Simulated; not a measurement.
Timings for C24H10S10: PBE, RPA@PBE and more

C24H10S10 (SMILES Sc1cc2sc(-c3cc4sc(-c5cc6sc(-c7cc8sc(S)cc8s7)cc6s5)cc4s3)cc2s1) has 44 atoms, and is taken here as neutral and with spin multiplicity 1. A run at the RPA@PBE/def2-SVP level (566 basis functions) took 21 s, on one NVIDIA H100 GPU and 2 threads of an AMD EPYC 7R13 (Zen 3), building on an earlier run. Every run below took under a minute.

Neighbour distances: C–S 1.74 to 1.77 Å, C–C 1.39 to 1.44 Å, S–H 1.37 Å, C–H 1.10 Å. Single points, computed with an electronic-structure code. Settings: no search from other starts. Hardware for each run: one NVIDIA H100 GPU and 2 threads of an AMD EPYC 7R13 (Zen 3).

Method      Basis                     Energy (hartree)  Correlation energy (hartree)  HOMO–LUMO gap (eV)  Dipole (D)  Wall time  Notes
LDA         def2-SVP (566 functions)  −4878.65490       –                             1.61                –           11 s       density fitting; started from an earlier run
PBE-D4      def2-SVP (566 functions)  −4897.87802       –                             1.61                0.38        9.5 s      density fitting; started from an earlier run; also forces
r²SCAN-D4   def2-SVP (566 functions)  −4899.85337       –                             1.73                –           12 s       density fitting; started from an earlier run
HF          6-31G (366 functions)     −4888.90038       –                             7.00                –           13 s
B3LYP-D4    6-31G (366 functions)     −4901.97412       –                             2.59                –           11 s
PBE0-D4     def2-SVP (566 functions)  −4898.22193       –                             2.83                0.38        10 s       density fitting; started from an earlier run; also forces
r²SCANh-D4  def2-SVP (566 functions)  −4899.77934       –                             2.18                –           11 s       density fitting; started from an earlier run
B2PLYP      def2-SVP (566 functions)  −4898.19271       –                             –                   –           14 s       74 frozen orbitals; density fitting; started from an earlier run
MP2         def2-SVP (566 functions)  −4892.33346       −4.44149                      –                   –           26 s       74 frozen orbitals; started from an earlier run
RPA@PBE     def2-SVP (566 functions)  −4894.38940       −6.76734                      –                   –           21 s       74 frozen orbitals; started from an earlier run

No ratio to PBE-D4/def2-SVP is drawn for the higher levels, because of different settings or a start from an earlier run.

The RPA@PBE/def2-SVP run was launched with:
    dft run in.yaml --threads 2 --pin off --events-out ev --progress --plain --max-ram 32768MiB --backend cuda --devices 0, --max-vram 18GiB

Times are wall-clock times, each measured once on a shared host, where other jobs can slow it. Other jobs may have used the GPU too. The program was a development build of December 2026, and later builds may differ in speed. Results belong to these settings; their convergence is not shown here.
